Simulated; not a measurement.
What PBE and HSE06 cost for Al32BO48

The system is a supercell of composition Al32BO48 with a charge of +2 per cell. A run at the HSE06 level (81 atoms, 1×1×1 k mesh) took 37 s, on one NVIDIA H100 GPU and 4 threads of an AMD EPYC 7R13 (Zen 3), building on an earlier run.

Cell: 81 atoms, edges of 10.361 Å, angles of 55.3°, 8.65 Å³ per atom. Single points with forces, computed with an electronic-structure code. Settings: spin-polarised; total moment held. Each one ran with one NVIDIA H100 GPU and 4 threads of an AMD EPYC 7R13 (Zen 3).

Method  Basis                         k mesh         Gap (eV)  Largest force (eV/Å)  Net moment (μB)  Wall time  Notes
PBE     PAW (an earlier set), 420 eV  2×2×2 shifted  1.70      0.087                 1.00             14 s       started from an earlier run; also populations, field gradients and analysis of states
r²SCAN  PAW (an earlier set), 500 eV  1×1×1          2.72      0.196                 1.00             5.1 s
HSE06   PAW (an earlier set), 420 eV  1×1×1          3.33      0.377                 1.00             37 s       started from an earlier run; also populations, field gradients and analysis of states

No ratio to PBE is drawn for r²SCAN or HSE06, since the runs differ in settings.

Times are wall-clock times, each measured once on a host shared with other jobs, which makes it rough. Other jobs may have used the GPU too. The program was a development build of December 2026, and later builds may differ in speed. With spin, its times can include a search for a lower state. Gaps lie between the cell's highest filled and lowest empty level on the k mesh. The 1×1×1 mesh is coarse, and a denser one would cost more. The results hold for the settings shown, and need not be converged.
